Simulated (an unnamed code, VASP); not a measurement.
# The cost of calculations on SnBr4

The system is a crystal of composition SnBr4. A run at the PBE0 level (20 atoms, 2×4×2 k mesh) needed 15 min in the unnamed code, on 6 threads of an Arm Neoverse N1.

Cell: 20 atoms, space group P2_1/c, edges of 10.623, 7.133 and 10.748 Å, angles of 90°, 102.6° and 90°, 39.74 Å³ per atom. Single points with forces, stress, DOS, Bader charges, populations and fields on a grid, run with the unnamed code. Settings: no spin polarisation. Each one ran with 6 threads of an Arm Neoverse N1.

| Method | Basis | k mesh | Gap (eV) | Pressure (GPa) | Largest force (eV/Å) | Wall time | Notes |
| --- | --- | --- | --- | --- | --- | --- | --- |
| r²SCAN | PAW (an earlier set), 500 eV | 4×4×4 | 3.11 | 0.0 | 0.006 | 6.2 min | also bands on a path |
| PBE0 | PAW (an earlier set), 420 eV | 2×4×2 | 4.59 | 0.1 | 0.158 | 15 min |  |

No ratio is drawn from the two times, since the runs differ in settings.

Another cell: 20 atoms, space group P2_1/c, edges of 10.590, 7.100 and 10.660 Å, angles of 90°, 103.6° and 90°, 38.96 Å³ per atom. Single points with forces and stress, computed with VASP 6.6.1. Settings: a 3×4×3 k mesh; no spin polarisation. Each run used 1 MPI rank on an AMD EPYC (Zen 5).

| Method | Basis | Gap (eV) | Pressure (GPa) | Largest force (eV/Å) | Notes |
| --- | --- | --- | --- | --- | --- |
| PBEsol | PAW (Br, Sn_d), 500 eV | 2.53 | 0.0 | 0.013 |  |
| r²SCAN | PAW (Br, Sn_d), 440 eV | 3.05 | 0.0 | 0.039 | also field gradients |

Starting cell: 20 atoms, space group P2_1/c, edges of 10.590, 7.100 and 10.660 Å, angles of 90°, 103.6° and 90°, 38.96 Å³ per atom. Relaxation of cell and atoms, run with the unnamed code. Settings: plane waves to 500 eV with PAW (an earlier set); a 2×4×2 k mesh; no spin polarisation. r²SCAN took 5.9 min on 6 threads of an Arm Neoverse N1. Result: relaxed volume 39.74 Å³/atom, gap 3.11 eV.

The PBE0 run was launched with `dft run input.yaml --threads 6 --pin off --max-ram 14336MiB --backend cpu --events-out ev --progress --plain --runs-dir out`.

Times are wall-clock times, each measured once on a host shared with other jobs, which makes it rough. The times of the unnamed code are those of a development build of December 2026. Gaps are read on the k mesh, which can miss the band edges. The results hold for the settings shown, and need not be converged.
